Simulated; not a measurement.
CH5Si2 at 6 levels of theory: results, times and hardware

CH5Si2 (SMILES [CH2+][SiH]=[SiH2]) has 8 atoms, and is taken here with a charge of +1 and with spin multiplicity 1. A run at the CCSD(T)/def2-TZVPP level (185 basis functions) needed 28 s, on 2 threads of an Arm Neoverse V1. Every run below took under a minute.

Neighbour distances: Si–Si 2.24 Å, Si–C 1.73 Å, Si–H 1.47 to 1.48 Å, C–H 1.09 Å. Single points, run with an electronic-structure code. Settings: def2-TZVPP (185 functions). Each run used 2 threads of an Arm Neoverse V1.

Method     Energy (hartree)  Correlation energy (hartree)  HOMO–LUMO gap (eV)  Wall time  Notes
PBE-D4     −619.40879        –                             –                   2.0 s
r²SCAN-D4  −619.67840        –                             –                   4.0 s
B3LYP-D4   −619.81558        –                             –                   2.4 s
PBE0-D4    −619.46395        –                             3.32                2.5 s
ωB97M-V    −619.68019        –                             –                   8.0 s
CCSD(T)    −618.77300        −0.44866                      –                   28 s       11 frozen orbitals

With matching settings and hardware, r²SCAN-D4 took about 2.0 times as long as PBE-D4, ωB97M-V about 4.1 times and CCSD(T) about 14 times.

The CCSD(T) run was launched with:
    dft run in.yaml --threads 2 --pin off --events-out ev --progress --plain --max-ram 4352MiB

Times are wall-clock times, each measured once on a shared host, where other jobs can slow it. The program was a development build of December 2026, and later builds may differ in speed. Unless noted, its times include a search for a lower state from other starts. Results belong to these settings; their convergence is not shown here.
